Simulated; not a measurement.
How long does PBE0 take for C3H9BGeO2?

C3H9BGeO2 (SMILES C[CH2][GeH]1[CH2]OB[O]1) has 16 atoms, and is taken here as neutral and with spin multiplicity 3, which need not be its ground state. A run at the PBE0/def2-SVPD level (236 basis functions) needed 43 s, on 4 threads of an Arm Neoverse V1. Every run below took under a minute.

Neighbour distances include: Ge–O 1.83 Å, Ge–C 1.96 to 1.99 Å, C–O 1.43 Å, B–O 1.36 to 1.37 Å. Single point, computed with an electronic-structure code. Settings: def2-SVPD (236 functions); unrestricted. PBE0 took 43 s on 4 threads of an Arm Neoverse V1. Result: energy −2370.85536 hartree.

Another geometry was used too. Neighbour distances include: Ge–O 1.80 Å, Ge–C 2.00 to 2.03 Å, C–O 1.41 Å, B–O 1.35 Å. Single point, run with an electronic-structure code. Settings: def2-SVP (161 functions); unrestricted; no search from other starts. r²SCAN-D4 took 6.0 s on 4 threads of an Arm Neoverse V1. Result: energy −2371.27349 hartree.

The PBE0/def2-SVPD run was launched with:
    dft run input.yaml --threads 4 --pin off --max-ram 7830MiB --events-out events.jsonl --progress --plain --runs-dir runs

Times are wall-clock times, each measured once on a shared host, where other jobs can slow it. The program was a development build of December 2026, and later builds may differ in speed. Unless noted, its times include a search for a lower state from other starts. Results belong to these settings; their convergence is not shown here.
